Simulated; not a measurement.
# Timings for Hg3O3: PBE, RPA@PBE and more

Hg3O3 has 6 atoms, and is taken here as neutral and with spin multiplicity 1. A run at the RPA@PBE/def2-TZVP level (222 basis functions) finished in 13 s, on 4 threads of an Intel Xeon Platinum 8581C (Emerald Rapids), building on an earlier run. Every run below took under a minute.

Neighbour distances: Hg–Hg 2.97 to 3.13 Å, Hg–O 2.11 to 2.18 Å, O–O 1.27 Å. No bond of normal length joins Hg3O and O2, which come within 2.50 Å. Single points, run with an electronic-structure code. Settings: def2-TZVP (222 functions); no search from other starts; core potential; started from an earlier run. Each run used 4 threads of an Intel Xeon Platinum 8581C (Emerald Rapids).

| Method | Energy (hartree) | Correlation energy (hartree) | HOMO–LUMO gap (eV) | Dipole (D) | Wall time | Notes |
| --- | --- | --- | --- | --- | --- | --- |
| PBE-D4 | −685.97496 | – | 0.31 | 2.08 | 1.9 s | also forces |
| r²SCAN-D4 | −686.15180 | – | 0.36 | – | 3.3 s |  |
| HF | −681.91179 | – | 5.09 | – | 7.5 s |  |
| CAM-B3LYP-D4 | −685.80469 | – | 3.23 | – | 8.5 s |  |
| PBE0-D4 | −685.77368 | – | 1.52 | – | 4.7 s |  |
| r²SCANh-D4 | −686.04086 | – | 0.84 | – | 4.0 s |  |
| MP2 | −684.05987 | −2.14808 | – | – | 12 s | 3 frozen orbitals |
| RPA@PBE | −684.67590 | −2.94183 | – | – | 13 s | 3 frozen orbitals |

No ratio to PBE-D4 is drawn for the higher levels, since the runs differ in settings.

The RPA@PBE run was launched with `dft run in.yaml --threads 4 --pin off --events-out ev --progress --plain --max-ram 4787MiB`.

Each time is the wall time of a single run on a shared host, where other jobs can slow it. The times of the program are those of a development build of December 2026. Results belong to these settings; their convergence is not shown here.
